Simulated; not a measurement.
# CH2N at 6 levels of theory: results, times and hardware

CH2N has 4 atoms, and is taken here with a charge of −1 and with spin multiplicity 1. A run at the CCSD(T)/def2-TZVPPD level (108 basis functions) needed 2.2 s, on 2 threads of an Arm Neoverse V2. Every run below took under ten seconds.

Neighbour distances: C–N 1.27 Å, N–H 1.08 Å. Single points, computed with an electronic-structure code. Settings: def2-TZVPPD (108 functions). Each one ran with 2 threads of an Arm Neoverse V2.

| Method | Energy (hartree) | Correlation energy (hartree) | HOMO–LUMO gap (eV) | Wall time | Notes |
| --- | --- | --- | --- | --- | --- |
| PBE-D4 | −93.82482 | – | – | 1.4 s |  |
| r²SCAN-D4 | −93.87633 | – | – | 3.7 s |  |
| B3LYP-D4 | −93.94482 | – | – | 1.5 s |  |
| PBE0-D4 | −93.81802 | – | 1.66 | 0.70 s |  |
| ωB97M-V | −93.89350 | – | – | 2.6 s |  |
| CCSD(T) | −93.73587 | −0.41411 | – | 2.2 s | 2 frozen orbitals |

With matching settings and hardware, r²SCAN-D4 took about 2.6 times as long as PBE-D4, ωB97M-V about 1.9 times and CCSD(T) about 1.6 times. No ratio to PBE-D4 is drawn for PBE0-D4, because of a very short run. The highest filled level lies above zero in at least one run, where the extra charge is then held only by the finite basis.

The CCSD(T) run was launched with `dft run in.yaml --threads 2 --pin off --events-out ev --progress --plain --max-ram 4352MiB`.

Each time is the wall time of a single run on a host shared with other jobs, which makes it rough. The program was a development build of December 2026, and later builds may differ in speed. Unless noted, its times include a search for a lower state from other starts. The results hold for the settings shown, and need not be converged.
